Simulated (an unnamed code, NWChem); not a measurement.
# How long does CCSD(T) take for C2HF2O?

C2HF2O (SMILES [O-]C=C(F)F) has 6 atoms, and is taken here with a charge of −1 and with spin multiplicity 1. A run at the CCSD(T)/def2-SVPD level (117 basis functions) needed 17 s in the unnamed code, on 2 threads of an Arm Neoverse V1.

Neighbour distances: C–F 1.37 to 1.39 Å, C–O 1.27 Å, C–C 1.38 Å, C–H 1.13 Å. Single points, computed with the unnamed code. Hardware for each run: 2 threads of an Arm Neoverse V1.

| Method | Basis | Energy (hartree) | Correlation energy (hartree) | Wall time | Notes |
| --- | --- | --- | --- | --- | --- |
| MP2 | def2-TZVPPD (211 functions) | −351.22453 | −1.06789 | 4.2 s | 5 frozen orbitals |
| CCSD(T) | def2-SVPD (117 functions) | −350.65692 | −0.90764 | 17 s | 5 frozen orbitals |

No ratio is drawn from the two times, since the runs differ in settings.

Another geometry was used too. Neighbour distances: C–F 1.38 to 1.39 Å, C–O 1.26 Å, C–C 1.35 Å, C–H 1.12 Å. Single point with forces, computed with NWChem 7.3.0. Settings: 6-31G* (77 functions); Cartesian functions; B3LYP on 1 thread of an Intel Xeon 6975P-C (Granite Rapids). Result: energy −351.67198 hartree, HOMO–LUMO gap 6.94 eV.

The highest filled level lies above zero in at least one run, where the extra charge is then held only by the finite basis.

Neighbour distances: C–F 1.38 to 1.39 Å, C–O 1.26 Å, C–C 1.35 Å, C–H 1.12 Å. Single point, run with the unnamed code. Settings: def2-SVPD (117 functions); no search from other starts. r²SCAN-D4 took 1.6 s on 2 threads of an Arm Neoverse V1. Result: energy −351.30187 hartree.

The CCSD(T)/def2-SVPD run was launched with `dft run input.yaml --threads 2 --pin off --max-ram 4350MiB --events-out events.jsonl --progress --plain --runs-dir runs`.

Times are wall-clock times, each measured once on a shared host, where other jobs can slow it. The times of the unnamed code are those of a development build of December 2026. Unless noted, its times include a search for a lower state from other starts. Results belong to these settings; their convergence is not shown here.
